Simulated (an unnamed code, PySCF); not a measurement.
# C3H11NOSi: results and run times by method

C3H11NOSi (SMILES CN(C)[SiH](C)O) has 17 atoms, and is taken here as neutral and with spin multiplicity 1. A run at the CCSD(T)/def2-SVP level (143 basis functions) needed 26 s in the unnamed code, on 4 threads of an Arm Neoverse V1.

Neighbour distances include: Si–O 1.67 Å, Si–N 1.73 Å, Si–C 1.86 Å, C–N 1.44 Å. Single points, computed with the unnamed code. Hardware for each run: 4 threads of an Arm Neoverse V1.

| Method | Basis | Energy (hartree) | Correlation energy (hartree) | Wall time | Notes |
| --- | --- | --- | --- | --- | --- |
| MP2 | def2-TZVPP (351 functions) | −539.55626 | −1.11053 | 8.1 s | 10 frozen orbitals |
| CCSD(T) | def2-SVP (143 functions) | −539.03227 | −0.98555 | 26 s | 10 frozen orbitals |

No ratio is drawn from the two times, since the runs differ in settings.

Another geometry was used too. Neighbour distances include: Si–O 1.63 Å, Si–N 1.73 Å, Si–C 1.90 Å, C–N 1.44 Å. NMR calculation with fields on a grid, computed with PySCF 2.14.0 (with in-house routines). Settings: pcSseg-1 (164 functions); density fitting; X3LYP. Result: mean C shielding 156.0 ppm, mean H shielding 29.84 ppm, HOMO–LUMO gap 7.10 eV.

Neighbour distances include: Si–O 1.63 Å, Si–N 1.73 Å, Si–C 1.90 Å, C–N 1.44 Å. Single point, run with the unnamed code. Settings: def2-SVP (143 functions); no search from other starts. r²SCAN-D4 took 2.0 s on 4 threads of an Arm Neoverse V1. Result: energy −540.02259 hartree.

The CCSD(T)/def2-SVP run was launched with `dft run input.yaml --threads 4 --pin off --max-ram 7830MiB --events-out events.jsonl --progress --plain --runs-dir runs`.

Times are wall-clock times, each measured once on a host shared with other jobs, which makes it rough. The times of the unnamed code are those of a development build of December 2026. Unless noted, its times include a search for a lower state from other starts. Results belong to these settings; their convergence is not shown here.
